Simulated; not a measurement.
Al48C2N46: results and run times by method

The system is a supercell of composition Al48C2N46 with a charge of −2 per cell. A run at the HSE06 level (96 atoms, 1×1×1 k mesh) took 50 s, on one NVIDIA H100 GPU and 4 threads of an AMD EPYC 7R13 (Zen 3). Every run below took under a minute.

Cell: 96 atoms, edges of 9.341, 10.787 and 9.967 Å, angles of 90°, 10.46 Å³ per atom. Single points with forces, populations and analysis of states, computed with an electronic-structure code. Settings: no spin polarisation. Each run used one NVIDIA H100 GPU and 4 threads of an AMD EPYC 7R13 (Zen 3).

Method  Basis        k mesh         Gap (eV)  Largest force (eV/Å)  Wall time  Notes
PBE     PAW, 420 eV  1×1×1 shifted  3.67      0.058                 11 s       symmetry off
PBEsol  PAW, 420 eV  1×1×1          2.86      0.113                 20 s
r²SCAN  PAW, 500 eV  1×1×1 shifted  4.18      0.075                 12 s       symmetry off
HSE06   PAW, 420 eV  1×1×1          4.09      0.119                 50 s

No ratio to PBE is drawn for r²SCAN or HSE06, since the runs differ in settings. From PBEsol to HSE06 the gap goes from 2.86 to 4.09 eV.

The HSE06 run was launched with:
    dft run in.yaml --threads 4 --pin off --max-ram 61750MiB --runs-dir r --events-out ev --progress --plain --backend cuda --devices 0, --max-vram 37GiB

Each time is the wall time of a single run on a host shared with other jobs, which makes it rough. Other jobs may have used the GPU too. The times of the program are those of a development build of December 2026. Gaps lie between the cell's highest filled and lowest empty level on the k mesh. Results belong to these settings; their convergence is not shown here.
